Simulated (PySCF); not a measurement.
# Timings for C3ClF5O: KT3, PBE0 and more

C3ClF5O (SMILES O=C(Cl)C(F)(F)C(F)(F)F) has 10 atoms, and is taken here as neutral and with spin multiplicity 1. An NMR calculation at the PBE0/pcSseg-2 level (367 basis functions) took 84 s in PySCF, on 1 thread of an Arm Neoverse V1. Every run below took under five minutes.

Neighbour distances: C–Cl 1.74 Å, C–F 1.32 to 1.34 Å, C–O 1.18 Å, C–C 1.55 Å. NMR calculations, computed with PySCF 2.14.0 (with in-house routines). Settings: pcSseg-2 (367 functions); density fitting. Hardware for each run: 1 thread of an Arm Neoverse V1.

| Method | Mean C shielding (ppm) | HOMO–LUMO gap (eV) | Wall time | Notes |
| --- | --- | --- | --- | --- |
| KT3 | 45.1 | 4.62 | 95 s |  |
| B97-2 | 44.3 | 6.71 | 77 s |  |
| PBE0 | 43.3 | 7.06 | 84 s | also field gradients |
| ωB97X-D | 42.8 | 10.81 | 1.7 min |  |

With matching settings and hardware, ωB97X-D took about 1.1 times as long as KT3. No ratio to KT3 is drawn for PBE0, since the runs differ in settings.

Each time is the wall time of a single run on a shared host, where other jobs can slow it. The results hold for the settings shown, and need not be converged.
